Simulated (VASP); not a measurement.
# The cost of calculations on Sn2HO2

The system is a slab of composition Sn2HO2. A run at the r²SCAN-D3(BJ) level (5 atoms, 7×7×1 k mesh) finished in 25 min in VASP, with 1 MPI rank on an Intel Xeon.

Cell: 5 atoms, edges of 3.820, 3.820 and 19.463 Å, angles of 90°. Single points with forces, stress, populations and fields on a grid, run with VASP 6.6.1. Settings: a 7×7×1 k mesh; spin-polarised.

| Method | Basis | Gap (eV) | Largest force (eV/Å) | Net moment (μB) | Wall time | Hardware |
| --- | --- | --- | --- | --- | --- | --- |
| PBE-D3(BJ) | PAW (H, O, Sn_d), 520 eV | 2.05 | 0.159 | 1.00 | 11 min | 1 MPI rank, virtual AMD Turin |
| r²SCAN-D3(BJ) | PAW (H, O, Sn_d), 580 eV | 1.87 | 0.384 | 1.00 | 25 min | 1 MPI rank, Intel Xeon |

No cost ratio is given, since the runs differ in hardware and settings. The time of r²SCAN-D3(BJ) includes a first step with PBE, which took 9.7 min. A busy host probably lengthened the run of PBE-D3(BJ).

Each step of the r²SCAN-D3(BJ) run was launched with `mpirun -np 1 vasp_std > vasp.out`.

Each time is the wall time of a single run on a shared host, where other jobs can slow it. Gaps lie between the cell's highest filled and lowest empty level on the k mesh. Results belong to these settings; their convergence is not shown here.
